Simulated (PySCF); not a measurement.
# CH6Si at 9 levels of theory: results, times and hardware

CH6Si has 8 atoms, and is taken here as neutral and with spin multiplicity 1. A run at the CCSD(T)/def2-TZVPP level (157 basis functions) needed 2.6 min in PySCF, on 2 threads of an Arm Neoverse V1. Every run below took under five minutes.

Neighbour distances: Si–C 1.90 Å, Si–H 1.49 to 1.66 Å, C–H 1.09 Å. The geometry comes from a search for a transition state. Single points, run with PySCF 2.14.0. Settings: def2-TZVPP (157 functions); density fitting. Hardware for each run: 2 threads of an Arm Neoverse V1.

| Method | Energy (hartree) | Correlation energy (hartree) | HOMO–LUMO gap (eV) | Dipole (D) | Wall time | Notes |
| --- | --- | --- | --- | --- | --- | --- |
| PBE-D4 | −330.92451 | – | 3.86 | 0.96 | 7.5 s |  |
| SVWN5 | −329.56387 | – | 3.87 | 0.98 | 6.0 s |  |
| r²SCAN-D4 | −331.07903 | – | 4.22 | 0.99 | 17 s |  |
| B3LYP-D4 | −331.16860 | – | 5.18 | 0.87 | 6.6 s |  |
| PBE0-D4 | −330.95828 | – | 5.60 | 0.96 | 6.3 s |  |
| ωB97M-V | −331.06667 | – | 9.42 | 0.86 | 33 s |  |
| B2PLYP | −330.96137 | – | – | – | 6.6 s | 6 frozen orbitals |
| MP2 | −330.53419 | −0.34131 | – | – | 1.3 s | 6 frozen orbitals |
| CCSD(T) | −330.58776 | −0.39487 | – | – | 2.6 min | 6 frozen orbitals |

On like hardware and at like settings, ωB97M-V took about 4.4 times as long as PBE-D4, B2PLYP about 0.88 times and CCSD(T) about 21 times. A ratio under one can come from fewer iterations or a quieter host. No ratio to PBE-D4 is drawn for MP2, because of a very short run. MP2 gives 86 % of the correlation energy of CCSD(T).

The CCSD(T) run was launched with `python input.py`.

Times are wall-clock times, each measured once on a shared host, where other jobs can slow it. The results hold for the settings shown, and need not be converged.
